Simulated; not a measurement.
# The cost of calculations on ZnGaSi2H3

ZnGaSi2H3 has 7 atoms, and is taken here as neutral and with spin multiplicity 1. A run at the r²SCAN-D4/def2-SVP level (114 basis functions) finished in 1.6 s, on 2 threads of an Intel Xeon 6975P-C (Granite Rapids). Every run below took under ten seconds.

Neighbour distances: Ga–Si 2.62 Å, Zn–Si 2.45 Å, Si–Si 2.34 Å, Si–H 1.50 to 1.60 Å. No bond of normal length joins ZnGaSi2H2 and H, which come within 2.15 Å. Single points, computed with an electronic-structure code. Each run used 2 threads of an Intel Xeon 6975P-C (Granite Rapids).

| Method | Basis | Energy (hartree) | HOMO–LUMO gap (eV) | Wall time | Notes |
| --- | --- | --- | --- | --- | --- |
| r²SCAN-D4 | def2-SVP (114 functions) | −4284.15314 | 1.20 | 1.6 s | no search from other starts |
| HF | STO-3G (57 functions) | −4230.81413 | – | 4.2 s |  |

No ratio is drawn from the two times, since the runs differ in settings.

The r²SCAN-D4/def2-SVP run was launched with `dft run input.yaml --threads 2 --pin off --max-ram 4350MiB --events-out events.jsonl --progress --plain --runs-dir runs`.

Each time is the wall time of a single run on a shared host, where other jobs can slow it. The times of the program are those of a development build of December 2026. Unless noted, its times include a search for a lower state from other starts. The results hold for the settings shown, and need not be converged.
